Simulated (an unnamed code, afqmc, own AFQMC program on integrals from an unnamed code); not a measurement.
# What PBE and CCSDT(Q) cost for HfCl

HfCl has 2 atoms, and is taken here as neutral and with spin multiplicity 4, which need not be its ground state. A run at the CCSDT(Q)/def2-TZVPP level (98 basis functions) took 77 s in the unnamed code, on one NVIDIA H100 GPU and 2 threads of an AMD EPYC 7R13 (Zen 3).

Neighbour distances: Hf–Cl 2.30 Å. Single points, run with the unnamed code. Settings: unrestricted; core potential.

| Method | Basis | Energy (hartree) | Correlation energy (hartree) | Dipole (D) | Wall time | Hardware | Notes |
| --- | --- | --- | --- | --- | --- | --- | --- |
| PBE | def2-TZVPP (98 functions) | −507.99432 | – | – | 9.0 s | 1 × NVIDIA H100 + 2 threads, AMD EPYC 7R13 (Zen 3) |  |
| B97M-V | def2-TZVPP (98 functions) | −508.04893 | – | – | 26 s | 1 × NVIDIA H100 + 2 threads, AMD EPYC 7R13 (Zen 3) |  |
| r²SCAN | def2-TZVPP (98 functions) | −508.16123 | – | 3.14 | 22 s | 1 × NVIDIA H100 + 2 threads, AMD EPYC 7R13 (Zen 3) | also forces |
| HF | def2-TZVPP (98 functions) | −506.97912 | – | – | 13 s | 1 thread, AMD EPYC 7R13 (Zen 3) |  |
| B3LYP | def2-TZVPP (98 functions) | −508.19305 | – | – | 19 s | 1 × NVIDIA H100 + 2 threads, AMD EPYC 7R13 (Zen 3) |  |
| PBE0 | def2-TZVPP (98 functions) | −508.00158 | – | 3.02 | 4.9 s | 1 × NVIDIA H100 + 2 threads, AMD EPYC 7R13 (Zen 3) | also forces |
| ωB97M-V | def2-TZVPP (98 functions) | −508.05517 | – | 3.23 | 18 s | 1 × NVIDIA H100 + 2 threads, AMD EPYC 7R13 (Zen 3) | also forces |
| B2PLYP | def2-TZVPP (98 functions) | −507.86018 | – | – | 7.0 s | 1 × NVIDIA H100 + 2 threads, AMD EPYC 7R13 (Zen 3) | 9 frozen orbitals |
| RPA@PBE | def2-TZVPP (98 functions) | −507.38338 | −0.43558 | – | 9.0 s | 1 × NVIDIA H100 + 2 threads, AMD EPYC 7R13 (Zen 3) | 9 frozen orbitals |
| CCSD(T) | def2-TZVPP (98 functions) | −507.24145 | −0.26232 | – | 47 s | 1 × NVIDIA H100 + 2 threads, AMD EPYC 7R13 (Zen 3) | 9 frozen orbitals |
| CCSD(T) | def2-QZVPP (151 functions) | −507.27875 | −0.28564 | – | 33 s | 1 × NVIDIA H100 + 2 threads, AMD EPYC 7R13 (Zen 3) | 9 frozen orbitals |
| CCSDT(Q) | def2-TZVPP (98 functions) | −507.24276 | −0.26363 | – | 77 s | 1 × NVIDIA H100 + 2 threads, AMD EPYC 7R13 (Zen 3) | 9 frozen orbitals |

No ratio to PBE/def2-TZVPP is drawn for the higher levels, because of different settings or searches for a lower state. CCSDT(Q)/def2-TZVPP lies 1.31 millihartree below CCSD(T)/def2-TZVPP. A busy host probably lengthened the run of CCSD(T)/def2-TZVPP.

The geometry is the same as above. Single point, computed with afqmc (an in-house AFQMC program). Settings: def2-SVP (50 functions); unrestricted; 11 correlated electrons; integrals made beforehand. AFQMC/CISD (phaseless, with the CISD trial state; statistical error 0.07 millihartree) result: energy −506.99222 hartree.

The CCSDT(Q)/def2-TZVPP run was launched with `dft run in.yaml --threads 2 --pin off --events-out ev --progress --plain --max-ram 16896MiB --backend cuda --devices 0, --max-vram 18GiB`.

Each time is the wall time of a single run on a shared host, where other jobs can slow it. Other jobs may have used the GPU too. The times of the unnamed code are those of a development build of December 2026. Unless noted, its times include a search for a lower state from other starts. The results hold for the settings shown, and need not be converged.
